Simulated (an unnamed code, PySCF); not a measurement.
# Timings for TiN3H7O: CCSD(T) and more

TiN3H7O (SMILES [NH2][Ti]([NH2])([NH2])[OH]) has 12 atoms, and is taken here as neutral and with spin multiplicity 1. A run at the CCSD(T)/def2-TZVPP level (286 basis functions) needed 6.5 min in the unnamed code, on 4 threads of an Intel Xeon Platinum 8259CL (Cascade Lake).

Neighbour distances: Ti–O 1.81 Å, Ti–N 1.89 Å, O–H 0.96 Å, N–H 1.01 Å. Single points, computed with the unnamed code. Each run used 4 threads of an Intel Xeon Platinum 8259CL (Cascade Lake).

| Method | Basis | Energy (hartree) | Correlation energy (hartree) | HOMO–LUMO gap (eV) | Dipole (D) | Wall time | Notes |
| --- | --- | --- | --- | --- | --- | --- | --- |
| LDA | def2-TZVPP (286 functions) | −1089.50421 | – | 3.71 | – | 2.5 s |  |
| BLYP-D4 | def2-TZVPP (286 functions) | −1093.43009 | – | 3.70 | – | 4.0 s |  |
| B97M-V | def2-TZVPP (286 functions) | −1093.16789 | – | 4.18 | – | 13 s |  |
| r²SCAN-D4 | def2-TZVPP (286 functions) | −1093.28645 | – | 4.13 | 0.91 | 9.5 s | also forces |
| HSE06-D4 | def2-TZVPP (286 functions) | −1092.93716 | – | 5.34 | – | 8.5 s |  |
| LC-ωPBE | def2-TZVPP (286 functions) | −1093.09663 | – | 11.26 | – | 5.0 s |  |
| PBE0-D4 | def2-TZVPP (286 functions) | −1092.95797 | – | 6.13 | – | 6.0 s |  |
| B2PLYP | def2-TZVPP (286 functions) | −1093.09130 | – | – | – | 14 s | 9 frozen orbitals |
| MP2 | def2-QZVPP (531 functions) | −1092.40565 | −1.43968 | – | – | 32 s | 9 frozen orbitals |
| RPA@PBE | def2-TZVPP (286 functions) | −1092.91860 | −2.09006 | – | – | 12 s | 9 frozen orbitals |
| CCSD(T) | def2-TZVPP (286 functions) | −1092.35949 | −1.42065 | – | – | 6.5 min | 9 frozen orbitals |

On like hardware and at like settings, B2PLYP/def2-TZVPP took about 5.4 times as long as LDA/def2-TZVPP, RPA@PBE/def2-TZVPP about 4.6 times and CCSD(T)/def2-TZVPP about 160 times. No ratio to LDA/def2-TZVPP is drawn for r²SCAN-D4/def2-TZVPP or MP2/def2-QZVPP, since the runs differ in settings.

Neighbour distances: Ti–O 1.81 Å, Ti–N 1.89 Å, O–H 0.96 Å, N–H 1.01 Å. Single points, computed with PySCF 2.14.0. Settings: density fitting. Each run used 2 threads of an Arm Neoverse V1.

| Method | Basis | Energy (hartree) | Correlation energy (hartree) | HOMO–LUMO gap (eV) | Dipole (D) | Notes |
| --- | --- | --- | --- | --- | --- | --- |
| PBE-D4 | def2-TZVPP (286 functions) | −1092.95349 | – | 3.74 | 0.88 |  |
| r²SCAN-D4 | def2-TZVPP (286 functions) | −1093.28668 | – | 4.13 | 0.91 |  |
| PBE0-D4 | def2-TZVPP (286 functions) | −1092.95805 | – | 6.13 | 0.93 |  |
| PBE-QIDH | def2-TZVPP (286 functions) | −1092.80166 | – | – | – | 9 frozen orbitals |
| MP2 | def2-TZVPP (286 functions) | −1092.27588 | −1.33711 | – | – | 9 frozen orbitals |
| CCSD(T) | def2-SVP (122 functions) | −1091.60587 | −1.09670 | – | – | 9 frozen orbitals |

The CCSD(T)/def2-TZVPP run was launched with `dft run in.yaml --threads 4 --pin off --events-out ev --progress --plain --max-ram 11315MiB`.

Each time is the wall time of a single run on a host shared with other jobs, which makes it rough. The unnamed code was a development build of December 2026, and later builds may differ in speed. Unless noted, its times include a search for a lower state from other starts. The results hold for the settings shown, and need not be converged.
